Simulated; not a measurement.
# Timings for ZnAlSiH3O: MP2 and CCSD(T)

ZnAlSiH3O has 7 atoms, and is taken here as neutral and with spin multiplicity 1. A run at the CCSD(T)/def2-SVP level (96 basis functions) finished in 8.7 s, on 1 thread of an Intel Xeon 6975P-C (Granite Rapids).

Neighbour distances include: Zn–Al 2.62 Å, Al–Si 2.31 Å, Si–O 1.71 Å, Al–O 1.77 Å. Single points, run with an electronic-structure code. Hardware for each run: 1 thread of an Intel Xeon 6975P-C (Granite Rapids).

| Method | Basis | Energy (hartree) | Correlation energy (hartree) | Wall time | Notes |
| --- | --- | --- | --- | --- | --- |
| MP2 | def2-TZVPP (221 functions) | −2386.59431 | −1.27106 | 8.4 s | 16 frozen orbitals |
| CCSD(T) | def2-SVP (96 functions) | −2385.53168 | −0.74425 | 8.7 s | 16 frozen orbitals |

No ratio is drawn from the two times, since the runs differ in settings.

The CCSD(T)/def2-SVP run was launched with `dft run input.yaml --threads 1 --pin off --max-ram 2610MiB --events-out events.jsonl --progress --plain --runs-dir runs`.

Each time is the wall time of a single run on a shared host, where other jobs can slow it. The program was a development build of December 2026, and later builds may differ in speed. Unless noted, its times include a search for a lower state from other starts. The results hold for the settings shown, and need not be converged.
